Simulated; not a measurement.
# C2H8MoN2O at 3 levels of theory: results, times and hardware

C2H8MoN2O has 14 atoms, and is taken here as neutral and with spin multiplicity 1. A run at the CCSD(T)/def2-SVP level (141 basis functions) took 2.3 min, on 2 threads of an Intel Xeon at 2.5 GHz (Skylake/Cascade Lake).

Neighbour distances include: Mo–O 1.85 Å, Mo–N 1.86 to 1.91 Å, Mo–C 2.09 Å, C–O 1.40 Å. Single points, computed with an electronic-structure code. Settings: core potential. Hardware for each run: 2 threads of an Intel Xeon at 2.5 GHz (Skylake/Cascade Lake).
- MP2 (def2-TZVPP, 323 functions; 5 frozen orbitals): 54 s; energy −333.28396 hartree, correlation energy −1.58634 hartree
- CCSD(T) (def2-SVP, 141 functions; 5 frozen orbitals): 2.3 min; energy −332.66140 hartree, correlation energy −1.30768 hartree

No ratio is drawn from the two times, since the runs differ in settings. The T1 diagnostic reaches 0.046, so coupled cluster is less dependable here than usual.

Another geometry was used too. Neighbour distances include: Mo–O 1.73 Å, Mo–N 1.85 to 1.89 Å, Mo–C 2.18 Å, C–O 1.38 Å. Single point, run with an electronic-structure code. Settings: def2-SVP (141 functions); no search from other starts; core potential. r²SCAN-D4 took 6.9 s on 2 threads of an Intel Xeon at 2.5 GHz (Skylake/Cascade Lake). Result: energy −333.59762 hartree, HOMO–LUMO gap 2.69 eV.

The CCSD(T)/def2-SVP run was launched with `dft run input.yaml --threads 2 --pin off --max-ram 6090MiB --events-out events.jsonl --progress --plain --runs-dir runs`.

Times are wall-clock times, each measured once on a host shared with other jobs, which makes it rough. The program was a development build of December 2026, and later builds may differ in speed. Unless noted, its times include a search for a lower state from other starts. The results hold for the settings shown, and need not be converged.
